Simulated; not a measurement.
# How long does RPA@PBE take for Mo2B2?

Mo2B2 has 4 atoms, and is taken here as neutral and with spin multiplicity 3, which need not be its ground state. A run at the RPA@PBE/def2-TZVP level (142 basis functions) needed 4.5 s, on 4 threads of an Arm Neoverse V1, building on an earlier run. Every run below took under a minute.

Neighbour distances: Mo–Mo 2.18 Å, Mo–B 2.04 Å, B–B 1.82 Å. Single points, run with an electronic-structure code. Settings: unrestricted; no search from other starts. Hardware for each run: 4 threads of an Arm Neoverse V1.

| Method | Basis | Energy (hartree) | Correlation energy (hartree) | Wall time | Notes |
| --- | --- | --- | --- | --- | --- |
| LDA | def2-TZVP (142 functions) | −185.18396 | – | 1.2 s | core potential; started from an earlier run |
| PBE-D4 | def2-TZVP (142 functions) | −185.95385 | – | 2.6 s | core potential; started from an earlier run |
| r²SCAN-D4 | def2-TZVP (142 functions) | −185.98686 | – | 7.5 s | core potential; started from an earlier run |
| HF | STO-3G (64 functions) | −7920.32207 | – | 3.6 s |  |
| CAM-B3LYP-D4 | def2-TZVP (142 functions) | −185.74690 | – | 9.5 s | core potential; started from an earlier run |
| LC-ωPBE | def2-TZVP (142 functions) | −185.81797 | – | 10 s | core potential; started from an earlier run |
| PBE0-D4 | def2-TZVP (142 functions) | −185.83808 | – | 5.5 s | core potential; started from an earlier run |
| B2PLYP | def2-TZVP (142 functions) | −185.71639 | – | 30 s | 2 frozen orbitals; core potential; started from an earlier run |
| RPA@PBE | def2-TZVP (142 functions) | −185.63464 | −1.59050 | 4.5 s | 2 frozen orbitals; core potential; started from an earlier run |

No ratio to PBE-D4/def2-TZVP is drawn for the higher levels, because of a start from an earlier run. ⟨S²⟩ of the unrestricted determinant reaches 4.62, against 2.00 for a pure spin state.

The RPA@PBE/def2-TZVP run was launched with `dft run in.yaml --threads 4 --pin off --events-out ev --progress --plain --max-ram 3916MiB`.

Times are wall-clock times, each measured once on a shared host, where other jobs can slow it. The program was a development build of December 2026, and later builds may differ in speed. Results belong to these settings; their convergence is not shown here.
